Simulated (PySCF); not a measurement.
# How long does B3LYP take for C4H10NP?

C4H10NP (SMILES C=CP(C)(C)=N) has 16 atoms, and is taken here as neutral and with spin multiplicity 1. A run at the B3LYP-D3(BJ)/def2-TZVP level (252 basis functions) took 64 s in PySCF, on 1 thread of an AMD EPYC. Every run below took under five minutes.

Neighbour distances include: P–N 1.57 Å, C–P 1.81 to 1.83 Å, C–C 1.34 Å, N–H 1.02 Å. Single points, computed with PySCF 2.14.0 (with in-house routines). Settings: def2-TZVP (252 functions); density fitting. Each run used 1 thread of an AMD EPYC.

| Method | Energy (hartree) | HOMO–LUMO gap (eV) | Dipole (D) | Wall time | Notes |
| --- | --- | --- | --- | --- | --- |
| B3LYP-D3(BJ) | −554.67196 | 4.98 | 3.56 | 64 s | also fields on a grid |
| M06 | −554.43517 | 5.56 | 3.52 | 1.7 min |  |

No cost ratio is given, since the runs differ in settings.

Times are wall-clock times, each measured once on a shared host, where other jobs can slow it. Results belong to these settings; their convergence is not shown here.
